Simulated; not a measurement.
# W17InS35: results and run times by method

The system is a supercell of composition W17InS35 with a charge of −1 per cell. A run at the HSE06 level (53 atoms, 1×1×1 shifted k mesh) needed 41 s, on one NVIDIA H100 GPU and 2 threads of an AMD EPYC 7R13 (Zen 3), building on an earlier run. Every run below took under a minute.

Cell: 53 atoms, edges of 9.381, 9.381 and 12.165 Å, angles of 90°, 90° and 120°, 17.49 Å³ per atom. Single points with forces, computed with an electronic-structure code. Settings: a 1×1×1 shifted k mesh; no spin polarisation. Each run used one NVIDIA H100 GPU and 2 threads of an AMD EPYC 7R13 (Zen 3).

| Method | Basis | Gap (eV) | Largest force (eV/Å) | Wall time | Notes |
| --- | --- | --- | --- | --- | --- |
| PBE | PAW (an earlier set), 550 eV | 0.40 | 0.021 | 10 s |  |
| r²SCAN | PAW (an earlier set), 500 eV | 0.47 | 0.332 | 8.4 s |  |
| HSE06 | PAW (an earlier set), 420 eV | – | 0.570 | 41 s | started from an earlier run; also populations and analysis of states |

No ratio to PBE is drawn for r²SCAN or HSE06, since the runs differ in settings. At one k point in this cell, the results of HSE06 may be off.

Each time is the wall time of a single run on a host shared with other jobs, which makes it rough. Other jobs may have used the GPU too. The program was a development build of December 2026, and later builds may differ in speed. Gaps lie between the cell's highest filled and lowest empty level on the k mesh. The 1×1×1 mesh is coarse, and a denser one would cost more. Results belong to these settings; their convergence is not shown here.
